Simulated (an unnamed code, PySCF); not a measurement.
# What RPA@PBE0 cost for H2O2ClF

H2O2ClF (SMILES FCl.OO) has 6 atoms, and is taken here as neutral and with spin multiplicity 1. A run at the RPA@PBE0/aug-cc-pVTZ level (234 basis functions) needed 31 s in the unnamed code, on 2 threads of an Arm Neoverse V2.

Neighbour distances: Cl–F 1.67 Å, O–O 1.41 Å, O–H 0.97 Å. No bond of normal length joins H2O2 and ClF, which come within 2.42 Å. Single point, computed with the unnamed code. Settings: aug-cc-pVTZ (234 functions). RPA@PBE0 (8 frozen orbitals) took 31 s on 2 threads of an Arm Neoverse V2. Result: energy −711.09937 hartree, correlation energy −1.38471 hartree.

Another geometry was used too. Neighbour distances: Cl–F 1.65 Å, O–O 1.43 Å, O–H 0.97 Å. No bond of normal length joins ClF and H2O2, which come within 2.38 Å. NMR calculation with field gradients, computed with PySCF 2.14.0 (with in-house routines). Settings: pcSseg-2 (179 functions); density fitting; PBE0. Result: mean H shielding 25.98 ppm, HOMO–LUMO gap 6.52 eV.

The RPA@PBE0/aug-cc-pVTZ run was launched with `dft run input.yaml --threads 2 --pin off --max-ram 5400MiB --backend cpu --events-out ev --progress --plain --runs-dir out`.

Times are wall-clock times, each measured once on a shared host, where other jobs can slow it. The times of the unnamed code are those of a development build of December 2026. Unless noted, its times include a search for a lower state from other starts. The results hold for the settings shown, and need not be converged.
